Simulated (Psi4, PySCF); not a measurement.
# How long does HSE06 take for C2H2FS?

C2H2FS (SMILES C=C(F)[S-]) has 6 atoms, and is taken here with a charge of −1 and with spin multiplicity 1. A run at the HSE06/6-311+G** level (108 basis functions) needed 74 s in Psi4, on 1 thread of an Intel Xeon Platinum 8259CL (Cascade Lake).

Neighbour distances: C–S 1.68 Å, C–F 1.40 Å, C–C 1.34 Å, C–H 1.07 to 1.08 Å. Single points, run with Psi4 1.11.

| Method | Basis | Energy (hartree) | HOMO–LUMO gap (eV) | Wall time | Hardware | Notes |
| --- | --- | --- | --- | --- | --- | --- |
| M06-L | 6-311+G** (108 functions) | −575.50427 | 3.64 | 29 s | 1 thread, Intel Xeon Gold 6455B (Sapphire Rapids) |  |
| HF | 3-21G (44 functions) | −570.93450 | 12.74 | 2.5 s | 1 thread, Intel Xeon Platinum 8259CL (Cascade Lake) | also forces |
| BHLYP | 6-311+G** (108 functions) | −575.44648 | 5.73 | 12 s | 1 thread, Intel Xeon Gold 6455B (Sapphire Rapids) |  |
| HSE06 | 6-311+G** (108 functions) | −575.24430 | 3.88 | 74 s | 1 thread, Intel Xeon Platinum 8259CL (Cascade Lake) | also forces |
| M06-2X | 6-311+G** (108 functions) | −575.45703 | 5.59 | 24 s | 1 thread, Intel Xeon Gold 6455B (Sapphire Rapids) |  |

No ratio to M06-L/6-311+G** is drawn for BHLYP/6-311+G**, HSE06/6-311+G** or M06-2X/6-311+G**, since the runs differ in hardware or settings. The highest filled level lies above zero in at least one run, where the extra charge is then held only by the finite basis.

Neighbour distances: C–S 1.68 Å, C–F 1.40 Å, C–C 1.34 Å, C–H 1.07 to 1.08 Å. TDDFT calculations with polarisability, run with PySCF 2.14.0 (with in-house routines). Settings: density fitting. Each one ran with 1 thread of an Arm Neoverse V2.

| Method | Basis | Lowest singlet excitation (eV) | HOMO–LUMO gap (eV) | Notes |
| --- | --- | --- | --- | --- |
| revPBE | pcseg-1 (70 functions) | 4.63 | 4.19 | 6 singlets and 2 triplets |
| PBE0 | def2-SVPD (106 functions) | 4.23 | 5.35 | 6 singlets and 2 triplets; also fields on a grid |

The HSE06/6-311+G** run was launched with `psi4 --qcschema input.json -n 1 --memory 1600MB`.

Each time is the wall time of a single run on a shared host, where other jobs can slow it. Results belong to these settings; their convergence is not shown here.
